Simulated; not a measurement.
CHBrSiSn: results and run times by method

CHBrSiSn has 5 atoms, and is taken here as neutral and with spin multiplicity 1. A run at the CCSD(T)/def2-SVP level (95 basis functions) finished in 13 s, on 1 thread of an Intel Xeon Platinum 8259CL (Cascade Lake). Every run below took under a minute.

Neighbour distances include: Sn–Br 2.78 Å, Sn–C 2.09 Å, Si–Br 2.73 Å, Si–C 1.76 Å. Single points, computed with an electronic-structure code. Settings: core potential. Each one ran with 1 thread of an Intel Xeon Platinum 8259CL (Cascade Lake).

Method   Basis                       Energy (hartree)  Correlation energy (hartree)  HOMO–LUMO gap (eV)  Dipole (D)  Wall time  Notes
PBE0     def2-TZVPD (202 functions)  −3116.22013       –                             3.44                2.77        17 s       also forces
MP2      def2-TZVPP (185 functions)  −3114.00779       −0.83879                      –                   –           12 s       19 frozen orbitals
CCSD(T)  def2-SVP (95 functions)     −3113.27824       −0.57718                      –                   –           13 s       19 frozen orbitals

No ratio to PBE0/def2-TZVPD is drawn for MP2/def2-TZVPP or CCSD(T)/def2-SVP, since the runs differ in settings.

The CCSD(T)/def2-SVP run was launched with:
    dft run input.yaml --threads 1 --pin off --max-ram 2610MiB --events-out events.jsonl --progress --plain --runs-dir runs

Each time is the wall time of a single run on a shared host, where other jobs can slow it. The times of the program are those of a development build of December 2026. Unless noted, its times include a search for a lower state from other starts. Results belong to these settings; their convergence is not shown here.
